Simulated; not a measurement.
The cost of calculations on Pt2CuGa

The system is a crystal of composition Pt2CuGa. A run at the r²SCAN level (4 atoms, 10×10×12 k mesh) finished in 2.2 min, on 1 thread of an AMD EPYC 7R43 (Zen 3). Every run below took under five minutes.

Cell: 4 atoms, space group P4/mmm, edges of 3.974, 3.974 and 3.543 Å, angles of 90°, 13.99 Å³ per atom. Single points with forces and stress, run with an electronic-structure code. Settings: no spin polarisation.

Method  Basis        k mesh    Gap (eV)  Pressure (GPa)  Wall time  Hardware                                       Notes
PBE     PAW, 420 eV  4×4×6     none      5.6             1.6 s      1 thread, Intel Xeon 6975P-C (Granite Rapids)
PBEsol  PAW, 420 eV  10×10×12  none      −3.1            2.3 min    1 thread, Arm Neoverse V1                      also analysis of states
r²SCAN  PAW, 500 eV  10×10×12  none      −0.4            2.2 min    1 thread, AMD EPYC 7R43 (Zen 3)                also bands on a path, DOS, Bader charges, populations, fields on a grid and field gradients

No ratio to PBE is drawn for r²SCAN, since the runs differ in hardware and settings.

The r²SCAN run was launched with:
    dft run input.yaml --threads 1 --pin off --max-ram 4096MiB --backend cpu --events-out ev --progress --plain --runs-dir out

Times are wall-clock times, each measured once on a shared host, where other jobs can slow it. The program was a development build of December 2026, and later builds may differ in speed. Results belong to these settings; their convergence is not shown here.
